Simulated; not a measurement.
CHNSi2 at 2 levels of theory: results, times and hardware

CHNSi2 (SMILES C1=N[Si]#[Si]1) has 5 atoms, and is taken here as neutral and with spin multiplicity 3, which need not be its ground state. A run at the r²SCAN-D4/def2-SVP level (69 basis functions) finished in 2.1 s, on 1 thread of an Intel Xeon 6975P-C (Granite Rapids). Every run below took under ten seconds.

Neighbour distances include: Si–Si 2.51 Å, Si–N 1.71 Å, Si–C 1.85 Å, C–N 1.33 Å. Single points, run with an electronic-structure code. Settings: unrestricted. Each one ran with 1 thread of an Intel Xeon 6975P-C (Granite Rapids).

Method     Basis                    Energy (hartree)  Wall time  Notes
r²SCAN-D4  def2-SVP (69 functions)  −671.93954        2.1 s      no search from other starts
HF         STO-3G (29 functions)    −662.76765        0.76 s

No cost ratio is given, since the runs differ in settings. ⟨S²⟩ of the unrestricted determinant reaches 2.34, against 2.00 for a pure spin state.

The r²SCAN-D4/def2-SVP run was launched with:
    dft run input.yaml --threads 1 --pin off --max-ram 2610MiB --events-out events.jsonl --progress --plain --runs-dir runs

Each time is the wall time of a single run on a host shared with other jobs, which makes it rough. The program was a development build of December 2026, and later builds may differ in speed. Unless noted, its times include a search for a lower state from other starts. Results belong to these settings; their convergence is not shown here.
